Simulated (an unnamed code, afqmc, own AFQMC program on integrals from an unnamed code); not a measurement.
# Timings for ZrN3: PBE, CCSD(T) and more

ZrN3 has 4 atoms, and is taken here as neutral and with spin multiplicity 4, which need not be its ground state. A run at the CCSD(T)/def2-QZVPP level (252 basis functions) finished in 97 s in the unnamed code, on one NVIDIA H100 GPU and 1 thread of an AMD EPYC 7R13 (Zen 3).

Neighbour distances: Zr–N 1.77 to 2.32 Å, N–N 1.14 Å. Single points, computed with the unnamed code. Settings: unrestricted; core potential.

| Method | Basis | Energy (hartree) | Correlation energy (hartree) | Wall time | Hardware | Notes |
| --- | --- | --- | --- | --- | --- | --- |
| PBE | def2-SVP (73 functions) | −210.88927 | – | 19 s | 1 thread, AMD EPYC 7R13 (Zen 3) |  |
| revPBE | def2-SVP (73 functions) | −211.05801 | – | 19 s | 1 thread, AMD EPYC 7R13 (Zen 3) |  |
| r²SCAN | def2-SVP (73 functions) | −210.98488 | – | 38 s | 1 thread, AMD EPYC 7R13 (Zen 3) |  |
| HF | def2-SVP (73 functions) | −209.62978 | – | 8.0 s | 1 thread, AMD EPYC 7R13 (Zen 3) |  |
| B3LYP | def2-SVP (73 functions) | −211.05738 | – | 16 s | 1 thread, AMD EPYC 7R13 (Zen 3) |  |
| PBE0 | def2-SVP (73 functions) | −210.84499 | – | 14 s | 1 thread, AMD EPYC 7R13 (Zen 3) |  |
| ωB97M-V | def2-SVP (73 functions) | −210.90760 | – | 37 s | 1 thread, AMD EPYC 7R13 (Zen 3) |  |
| B2PLYP | def2-SVP (73 functions) | −210.73391 | – | 24 s | 1 thread, AMD EPYC 7R13 (Zen 3) | 7 frozen orbitals |
| RPA@PBE | def2-SVP (73 functions) | −210.42196 | −0.84018 | 20 s | 1 thread, AMD EPYC 7R13 (Zen 3) | 7 frozen orbitals |
| CCSD(T) | def2-SVP (73 functions) | −210.20090 | −0.57113 | 97 s | 1 thread, AMD EPYC 7R13 (Zen 3) | 7 frozen orbitals |
| CCSD(T) | def2-QZVPP (252 functions) | −210.58513 | −0.72291 | 97 s | 1 × NVIDIA H100 + 1 thread, AMD EPYC 7R13 (Zen 3) | 7 frozen orbitals |
| CCSDT(Q) | def2-SVP (73 functions) | −210.20518 | −0.57540 | 65 s | 1 × NVIDIA H100 + 2 threads, AMD EPYC 7R13 (Zen 3) | 7 frozen orbitals |

No ratio to PBE/def2-SVP is drawn for the higher levels, because of different hardware or settings or searches for a lower state. CCSDT(Q)/def2-SVP lies 4.28 millihartree below CCSD(T)/def2-SVP.

The geometry is the same as above. Single point, run with afqmc (an in-house AFQMC program). Settings: def2-SVP (73 functions); unrestricted; 19 correlated electrons; integrals made beforehand. AFQMC/HF (phaseless, with the HF trial state; statistical error 1.40 millihartree) result: energy −210.19951 hartree.

The CCSD(T)/def2-QZVPP run was launched with `dft run in.yaml --threads 1 --pin off --events-out ev --progress --plain --max-ram 16896MiB --backend cuda --devices 0, --max-vram 18GiB`.

Each time is the wall time of a single run on a shared host, where other jobs can slow it. Other jobs may have used the GPU too. The times of the unnamed code are those of a development build of December 2026. Unless noted, its times include a search for a lower state from other starts. The results hold for the settings shown, and need not be converged.
